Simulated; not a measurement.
# The cost of calculations on C4H11AlO

C4H11AlO has 17 atoms, and is taken here with a charge of −1 and with spin multiplicity 2. A run at the ωB97M-V/6-31++G** level (178 basis functions) needed 18 s, on 4 threads of an Intel Xeon 6975P-C (Granite Rapids).

Neighbour distances include: Al–O 1.97 Å, C–O 1.44 Å, C–C 1.52 to 1.54 Å, Al–H 1.60 to 1.61 Å. Single points, run with an electronic-structure code. Each run used 4 threads of an Intel Xeon 6975P-C (Granite Rapids).

| Method | Basis | Energy (hartree) | Wall time | Notes |
| --- | --- | --- | --- | --- |
| BHLYP-D3(BJ)-ATM | aug-cc-pVDZ (241 functions) | −476.56989 | 27 s | restricted open-shell; density fitting; also forces |
| ωB97M-V | 6-31++G** (178 functions) | −476.52532 | 18 s | unrestricted |

No ratio is drawn from the two times, since the runs differ in settings.

The ωB97M-V/6-31++G** run was launched with `dft run in.yaml --threads 4 --pin off --events-out ev --progress --plain --max-ram 11315MiB`.

Times are wall-clock times, each measured once on a host shared with other jobs, which makes it rough. The times of the program are those of a development build of December 2026. Unless noted, its times include a search for a lower state from other starts. Results belong to these settings; their convergence is not shown here.
